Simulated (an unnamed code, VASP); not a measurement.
# Timings for TaBi: PBE and r²SCAN

The system is a crystal of composition TaBi. A relaxation of cell and atoms at the r²SCAN level (2 atoms, 12×12×12 k mesh) needed 62 s in the unnamed code, on 1 thread of an Intel Xeon Platinum 8488C (Sapphire Rapids).

Starting cell: 2 atoms, space group P-6m2, edges of 3.686, 3.686 and 3.862 Å, angles of 90°, 90° and 120°, 22.72 Å³ per atom. Relaxation of cell and atoms, computed with the unnamed code. Settings: plane waves to 500 eV with PAW; a 12×12×12 k mesh; no spin polarisation. r²SCAN took 62 s on 1 thread of an Intel Xeon Platinum 8488C (Sapphire Rapids). Result: relaxed volume 22.67 Å³/atom, no gap.

Starting cell: 2 atoms, space group P-6m2, edges of 3.498, 3.498 and 5.045 Å, angles of 90°, 90° and 120°, 26.72 Å³ per atom. Relaxation of cell and atoms, computed with VASP 6.6.1. Settings: plane waves to 500 eV with PAW (Bi_d, Ta_pv); a 6×6×4 k mesh; no spin polarisation; PBE. Result: relaxed volume 23.09 Å³/atom, no gap.

The r²SCAN run was launched with `dft run input.yaml --threads 1 --pin off --max-ram 2560MiB --backend cpu --events-out ev --progress --plain --runs-dir out`.

Times are wall-clock times, each measured once on a shared host, where other jobs can slow it. The times of the unnamed code are those of a development build of December 2026. The results hold for the settings shown, and need not be converged.
